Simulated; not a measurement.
# Ge3Si2: results and run times by method

Ge3Si2 has 5 atoms, and is taken here as neutral and with spin multiplicity 1. A run at the CCSD(T)/def2-SVP level (132 basis functions) took 11 s, on 4 threads of an Intel Xeon at 2.6 GHz, building on an earlier run. Every run below took under a minute.

Neighbour distances: Ge–Ge 2.53 Å, Ge–Si 2.38 to 2.39 Å, Si–Si 2.54 Å. Single points, run with an electronic-structure code. Settings: no search from other starts; started from an earlier run. Hardware for each run: 4 threads of an Intel Xeon at 2.6 GHz.

| Method | Basis | Energy (hartree) | Correlation energy (hartree) | HOMO–LUMO gap (eV) | Dipole (D) | Wall time | Notes |
| --- | --- | --- | --- | --- | --- | --- | --- |
| PBE-D4 | def2-TZVP (218 functions) | −6808.82619 | – | 1.31 | – | 1.8 s |  |
| r²SCAN-D4 | def2-TZVP (218 functions) | −6809.94377 | – | 1.48 | – | 4.3 s |  |
| LC-ωPBE | def2-TZVP (218 functions) | −6808.91881 | – | 6.49 | – | 3.4 s |  |
| PBE0-D4 | def2-TZVP (218 functions) | −6809.00817 | – | 2.68 | 0.05 | 7.0 s | also forces |
| B2PLYP | def2-TZVP (218 functions) | −6808.67660 | – | – | – | 7.0 s | 37 frozen orbitals |
| MP2 | def2-TZVP (218 functions) | −6804.86923 | −0.94453 | – | – | 6.0 s | 37 frozen orbitals |
| RPA@PBE | def2-TZVP (218 functions) | −6805.24526 | −1.41512 | – | – | 4.2 s | 37 frozen orbitals |
| CCSD(T) | def2-SVP (132 functions) | −6803.80942 | −0.87805 | – | – | 11 s | 37 frozen orbitals |

No ratio to PBE-D4/def2-TZVP is drawn for the higher levels, because of different settings or a start from an earlier run.

The CCSD(T)/def2-SVP run was launched with `dft run in.yaml --threads 4 --pin off --events-out ev --progress --plain --max-ram 4787MiB`.

Times are wall-clock times, each measured once on a host shared with other jobs, which makes it rough. The times of the program are those of a development build of December 2026. Results belong to these settings; their convergence is not shown here.
